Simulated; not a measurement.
# Timings for K2F2: PBE, PBE0 and more

K2F2 has 4 atoms, and is taken here with a charge of −1 and with spin multiplicity 2. A run at the PBE0-D4/def2-TZVPD level (152 basis functions) needed 11 s, on 4 threads of an Arm Neoverse V2. Every run below took under a minute.

Neighbour distances: K–K 3.48 Å, K–F 2.38 Å. Single points, computed with an electronic-structure code. Settings: def2-TZVPD (152 functions); unrestricted. Hardware for each run: 4 threads of an Arm Neoverse V2.

| Method | Energy (hartree) | Wall time | Notes |
| --- | --- | --- | --- |
| PBE-D4 | −1399.18130 | 2.4 s | no search from other starts; started from an earlier run |
| r²SCAN-D4 | −1399.64600 | 6.0 s | no search from other starts; started from an earlier run |
| PBE0-D4 | −1399.26625 | 11 s |  |

No ratio to PBE-D4 is drawn for r²SCAN-D4 or PBE0-D4, because of different settings or a start from an earlier run. The highest filled level lies above zero in at least one run, where the extra charge is then held only by the finite basis.

The PBE0-D4 run was launched with `dft run in.yaml --threads 4 --pin off --events-out ev --progress --plain --max-ram 3916MiB`.

Each time is the wall time of a single run on a shared host, where other jobs can slow it. The program was a development build of December 2026, and later builds may differ in speed. Unless noted, its times include a search for a lower state from other starts. Results belong to these settings; their convergence is not shown here.
